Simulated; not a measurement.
# The cost of calculations on Si2NH4O2F3

Si2NH4O2F3 (SMILES O[SiH](F)N[Si](O)(F)F) has 12 atoms, and is taken here as neutral and with spin multiplicity 1. A run at the CCSD(T)/def2-TZVPP level (326 basis functions) needed 8.0 s, on one NVIDIA H100 GPU and 2 threads of an AMD EPYC 7R13 (Zen 3). Every run below took under ten seconds.

Neighbour distances include: Si–F 1.58 to 1.60 Å, Si–O 1.61 to 1.63 Å, Si–N 1.70 Å, Si–H 1.47 Å. Single points, run with an electronic-structure code. Each one ran with one NVIDIA H100 GPU and 2 threads of an AMD EPYC 7R13 (Zen 3).

| Method | Basis | Energy (hartree) | Correlation energy (hartree) | HOMO–LUMO gap (eV) | Dipole (D) | Wall time | Notes |
| --- | --- | --- | --- | --- | --- | --- | --- |
| PBE-D4 | def2-TZVPP (326 functions) | −1085.97076 | – | 6.82 | 3.68 | 3.3 s | also forces |
| r²SCAN-D4 | def2-TZVPP (326 functions) | −1086.51081 | – | 7.83 | 3.75 | 3.7 s | also forces |
| PBE0-D4 | def2-TZVPP (326 functions) | −1086.03170 | – | 9.22 | – | 3.8 s |  |
| ωB97M-V | def2-TZVPP (326 functions) | −1086.61891 | – | 13.06 | 3.81 | 3.6 s | also forces |
| ωB97X-V | def2-TZVPP (326 functions) | −1086.51502 | – | 13.63 | – | 6.0 s |  |
| B2PLYP | def2-TZVPP (326 functions) | −1086.25588 | – | – | – | 3.2 s | 16 frozen orbitals |
| MP2 | def2-QZVPP (602 functions) | −1085.21382 | −1.80403 | – | – | 4.1 s | 16 frozen orbitals |
| CCSD(T) | def2-TZVPP (326 functions) | −1085.09451 | −1.72902 | – | – | 8.0 s | 16 frozen orbitals |

No ratio to PBE-D4/def2-TZVPP is drawn for the higher levels, because of different settings or a GPU on a shared host.

The CCSD(T)/def2-TZVPP run was launched with `dft run in.yaml --threads 2 --pin off --events-out ev --progress --plain --max-ram 31744MiB --backend cuda --devices 0, --max-vram 18GiB`.

Each time is the wall time of a single run on a host shared with other jobs, which makes it rough. Other jobs may have used the GPU too. The times of the program are those of a development build of December 2026. Unless noted, its times include a search for a lower state from other starts. Results belong to these settings; their convergence is not shown here.
